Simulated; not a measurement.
# What r²SCAN and CCSD(T) cost for CHBClSn

CHBClSn (SMILES Cl[B+][CH]=[Sn]) has 5 atoms, and is taken here with a charge of +1 and with spin multiplicity 1. A run at the CCSD(T)/def2-TZVP level (155 basis functions) took 83 s, on 1 thread of an Arm Neoverse V2. Every run below took under five minutes.

Neighbour distances: Sn–C 2.09 Å, B–Cl 1.66 Å, B–C 1.42 Å, C–H 1.11 Å. Single points, run with an electronic-structure code. Settings: core potential. Each one ran with 1 thread of an Arm Neoverse V2.
- PBE0 (def2-TZVPD, 185 functions; also forces): 11 s; energy −737.60308 hartree, HOMO–LUMO gap 3.92 eV
- CCSD(T) (def2-TZVP, 155 functions; 11 frozen orbitals): 83 s; energy −736.53760 hartree, correlation energy −0.75391 hartree

No cost ratio is given, since the runs differ in settings.

Another geometry was used too. Neighbour distances: Sn–C 2.15 Å, B–Cl 1.59 Å, B–C 1.43 Å, C–H 1.11 Å. Single point, run with an electronic-structure code. Settings: def2-SVP (77 functions); no search from other starts; core potential. r²SCAN-D4 took 2.4 s on 1 thread of an Arm Neoverse V2. Result: energy −737.60179 hartree, HOMO–LUMO gap 2.33 eV.

The CCSD(T)/def2-TZVP run was launched with `dft run input.yaml --threads 1 --pin off --max-ram 2610MiB --events-out events.jsonl --progress --plain --runs-dir runs`.

Each time is the wall time of a single run on a shared host, where other jobs can slow it. The program was a development build of December 2026, and later builds may differ in speed. Unless noted, its times include a search for a lower state from other starts. Results belong to these settings; their convergence is not shown here.
